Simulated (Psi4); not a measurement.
# How long does CCSD take for B2Cl4?

B2Cl4 has 6 atoms, and is taken here with a charge of +1 and with spin multiplicity 2. A run at the CCSD/cc-pVDZ level (100 basis functions) finished in 2.6 min in Psi4, on 1 thread of an AMD EPYC 7R43 (Zen 3). Every run below took under five minutes.

Neighbour distances: B–Cl 1.74 Å, B–B 1.68 Å. Single points, run with Psi4 1.11. Settings: cc-pVDZ (100 functions); unrestricted.

| Method | Energy (hartree) | Correlation energy (hartree) | Wall time | Hardware | Notes |
| --- | --- | --- | --- | --- | --- |
| PBE | −1889.48575 | – | 3.1 min | 1 thread, Intel Xeon Platinum 8259CL (Cascade Lake) | also forces |
| revPBE | −1889.96474 | – | 1.9 min | 1 thread, AMD EPYC 7R43 (Zen 3) | also forces |
| M06-L | −1890.29402 | – | 2.4 min | 1 thread, AMD EPYC 7R43 (Zen 3) | also forces |
| r²SCAN | −1890.15791 | – | 2.5 min | 1 thread, AMD EPYC 7R43 (Zen 3) | also forces |
| HF | −1887.15669 | – | 97 s | 1 thread, AMD EPYC 7R43 (Zen 3) | also forces |
| BHLYP | −1890.26455 | – | 2.0 min | 1 thread, AMD EPYC 7R43 (Zen 3) | also forces |
| HSE06 | −1889.70724 | – | 71 s | 1 thread, Intel Xeon 6975P-C (Granite Rapids) |  |
| M06-2X | −1890.19882 | – | 2.3 min | 1 thread, AMD EPYC 7R43 (Zen 3) | also forces |
| DSD-PBEP86 | −1888.81046 | – | 31 s | 1 thread, Intel Xeon 6975P-C (Granite Rapids) | 22 frozen orbitals; density fitting for correlation |
| MP2 | −1887.86064 | −0.70395 | 67 s | 1 thread, AMD EPYC 7R43 (Zen 3) | 22 frozen orbitals |
| MP3 | −1887.90219 | −0.74550 | 57 s | 1 thread, Intel Xeon 6975P-C (Granite Rapids) | 22 frozen orbitals |
| CCSD | −1887.90713 | −0.75043 | 2.6 min | 1 thread, AMD EPYC 7R43 (Zen 3) | 22 frozen orbitals |

At the same numerical settings on the same kind of machine, r²SCAN took about 1.3 times as long as revPBE, and M06-2X about 1.2 times. No ratio to revPBE is drawn for some of the others, since the runs differ in hardware or settings. MP2 gives 94 % of the correlation energy of CCSD.

The CCSD run was launched with `python run.py`.

Each time is the wall time of a single run on a shared host, where other jobs can slow it. The results hold for the settings shown, and need not be converged.
